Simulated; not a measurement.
CH4IIn at 2 levels of theory: results, times and hardware

CH4IIn (SMILES [CH3][InH][I]) has 7 atoms, and is taken here as neutral and with spin multiplicity 1. A geometry optimisation at the PBE0-D4/def2-SVP level (86 basis functions) took 3.7 min, on 1 thread of an Arm Neoverse V2.

Neighbour distances at the start: In–I 2.73 Å, In–C 2.17 Å, In–H 1.73 Å, C–H 1.11 Å. Geometry optimisations, run with an electronic-structure code. Settings: core potential. Each run used 1 thread of an Arm Neoverse V2.

Method   Basis                    Energy (hartree)  Correlation energy (hartree)  Dipole (D)  Wall time
PBE0-D4  def2-SVP (86 functions)  −528.31787        –                             3.17        3.7 min
MP2      def2-TZVP                −527.08401        −0.95365                      –           11 min

No cost ratio is given, since the runs differ in settings.

The PBE0-D4/def2-SVP run was launched with:
    dft run input.yaml --threads 1 --pin off --max-ram 2560MiB --backend cpu --events-out ev --progress --plain --runs-dir out

Each time is the wall time of a single run on a host shared with other jobs, which makes it rough. The program was a development build of December 2026, and later builds may differ in speed. Unless noted, its times include a search for a lower state from other starts. The results hold for the settings shown, and need not be converged.
